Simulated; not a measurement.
# What PBE and HSE06 cost for CaSi17N23

The system is a supercell of composition CaSi17N23 with a charge of −1 per cell. A run at the HSE06 level (41 atoms, 1×1×1 shifted k mesh) needed 11 s, on 8 threads of an Intel Xeon 6975P-C (Granite Rapids), building on an earlier run. Every run below took under a minute.

Cell: 41 atoms, edges of 7.663, 7.663 and 8.778 Å, angles of 90°, 90° and 120°, 10.89 Å³ per atom. Single points with forces, computed with an electronic-structure code. Settings: no spin polarisation. Each run used 8 threads of an Intel Xeon 6975P-C (Granite Rapids).

| Method | Basis | k mesh | Gap (eV) | Largest force (eV/Å) | Wall time | Notes |
| --- | --- | --- | --- | --- | --- | --- |
| PBE | PAW (an earlier set), 420 eV | 2×2×2 shifted | 2.56 | 0.250 | 3.4 s | started from an earlier run; also populations and analysis of states |
| r²SCAN | PAW (an earlier set), 500 eV | 1×1×1 shifted | 2.89 | 0.351 | 2.3 s |  |
| HSE06 | PAW (an earlier set), 420 eV | 1×1×1 shifted | 3.72 | 0.385 | 11 s | started from an earlier run; also populations and analysis of states |

No ratio to PBE is drawn for r²SCAN or HSE06, since the runs differ in settings.

The HSE06 run was launched with `dft run input.yaml --threads 8 --pin off --max-ram 18841MiB --backend cpu --events-out ev --progress --plain --runs-dir out`.

Each time is the wall time of a single run on a host shared with other jobs, which makes it rough. The times of the program are those of a development build of December 2026. Gaps lie between the cell's highest filled and lowest empty level on the k mesh. The 1×1×1 mesh is coarse, and a denser one would cost more. Results belong to these settings; their convergence is not shown here.
